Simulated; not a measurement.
# How long does r²SCAN take for NaAlSi2H3Br?

NaAlSi2H3Br has 8 atoms, and is taken here as neutral and with spin multiplicity 1. A run at the r²SCAN-D4/def2-SVP level (116 basis functions) finished in 3.3 s, on 2 threads of an Arm Neoverse V1. Every run below took under ten seconds.

Neighbour distances include: Al–Br 2.35 Å, Na–Br 2.81 Å, Si–Si 2.29 Å, Al–Si 2.44 to 2.68 Å. Single points, run with an electronic-structure code. Each run used 2 threads of an Arm Neoverse V1.

| Method | Basis | Energy (hartree) | Wall time | Notes |
| --- | --- | --- | --- | --- |
| r²SCAN-D4 | def2-SVP (116 functions) | −3558.94462 | 3.3 s | no search from other starts |
| HF | STO-3G (57 functions) | −3516.46311 | 0.34 s |  |

No ratio is drawn from the two times, since the runs differ in settings.

The r²SCAN-D4/def2-SVP run was launched with `dft run input.yaml --threads 2 --pin off --max-ram 4350MiB --events-out events.jsonl --progress --plain --runs-dir runs`.

Times are wall-clock times, each measured once on a host shared with other jobs, which makes it rough. The program was a development build of December 2026, and later builds may differ in speed. Unless noted, its times include a search for a lower state from other starts. The results hold for the settings shown, and need not be converged.
